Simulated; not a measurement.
# C2H8B2O at 8 levels of theory: results, times and hardware

C2H8B2O (SMILES CBBOC) has 13 atoms, and is taken here as neutral and with spin multiplicity 1. A run at the CCSD(T)/def2-TZVPP level (267 basis functions) took 3.0 min, on 4 threads of an Arm Neoverse V1. Every run below took under five minutes.

Neighbour distances include: C–O 1.41 Å, B–O 1.35 Å, B–C 1.56 Å, B–B 1.68 Å. Single points, run with an electronic-structure code. Each run used 4 threads of an Arm Neoverse V1.

| Method | Basis | Energy (hartree) | Correlation energy (hartree) | HOMO–LUMO gap (eV) | Dipole (D) | Wall time | Notes |
| --- | --- | --- | --- | --- | --- | --- | --- |
| PBE-D4 | def2-TZVPP (267 functions) | −205.74753 | – | 3.74 | 1.90 | 2.5 s | also forces |
| r²SCAN-D4 | def2-TZVPP (267 functions) | −205.90321 | – | 4.36 | 1.90 | 4.5 s | also forces |
| B3LYP-D4 | def2-TZVPP (267 functions) | −206.06254 | – | 5.72 | 1.89 | 4.4 s | also forces |
| PBE0-D4 | def2-TZVPP (267 functions) | −205.77794 | – | 6.09 | – | 2.6 s |  |
| ωB97X-V | def2-TZVPP (267 functions) | −205.97040 | – | 10.74 | – | 7.5 s |  |
| B2PLYP | def2-TZVPP (267 functions) | −205.84717 | – | – | – | 5.5 s | 5 frozen orbitals |
| MP2 | def2-QZVPP (525 functions) | −205.56065 | −0.83838 | – | – | 27 s | 5 frozen orbitals |
| CCSD(T) | def2-TZVPP (267 functions) | −205.58037 | −0.86810 | – | – | 3.0 min | 5 frozen orbitals |

With matching settings and hardware, r²SCAN-D4/def2-TZVPP took about 1.8 times as long as PBE-D4/def2-TZVPP, and B3LYP-D4/def2-TZVPP about 1.7 times. No ratio to PBE-D4/def2-TZVPP is drawn for the other higher levels, since the runs differ in settings.

The CCSD(T)/def2-TZVPP run was launched with `dft run in.yaml --threads 4 --pin off --events-out ev --progress --plain --max-ram 10444MiB`.

Times are wall-clock times, each measured once on a host shared with other jobs, which makes it rough. The program was a development build of December 2026, and later builds may differ in speed. Unless noted, its times include a search for a lower state from other starts. The results hold for the settings shown, and need not be converged.
